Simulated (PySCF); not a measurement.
C6H8F2O: results and run times by method

C6H8F2O (SMILES CC1C=CC1OC(F)F) has 17 atoms, and is taken here as neutral and with spin multiplicity 1. An NMR calculation at the PBE0/pcSseg-1 level (193 basis functions) needed 29 s in PySCF, on 1 thread of an Arm Neoverse V1. Every run below took under a minute.

Neighbour distances: C–F 1.34 to 1.36 Å, C–O 1.34 to 1.42 Å, C–C 1.33 to 1.56 Å, C–H 1.07 to 1.11 Å. NMR calculations, run with PySCF 2.14.0 (with in-house routines). Settings: density fitting. Each one ran with 1 thread of an Arm Neoverse V1.

Method     Basis                     Mean C shielding (ppm)  Mean H shielding (ppm)  HOMO–LUMO gap (eV)  Wall time  Notes
B97-D      STO-3G (53 functions)     155.6                   30.28                   5.06                11 s       also field gradients
BHandHLYP  pcSseg-1 (193 functions)  91.4                    28.23                   9.80                25 s
PBE0       pcSseg-1 (193 functions)  91.1                    28.00                   7.66                29 s       also field gradients

No ratio to B97-D/STO-3G is drawn for BHandHLYP/pcSseg-1 or PBE0/pcSseg-1, since the runs differ in settings.

Each time is the wall time of a single run on a shared host, where other jobs can slow it. Results belong to these settings; their convergence is not shown here.
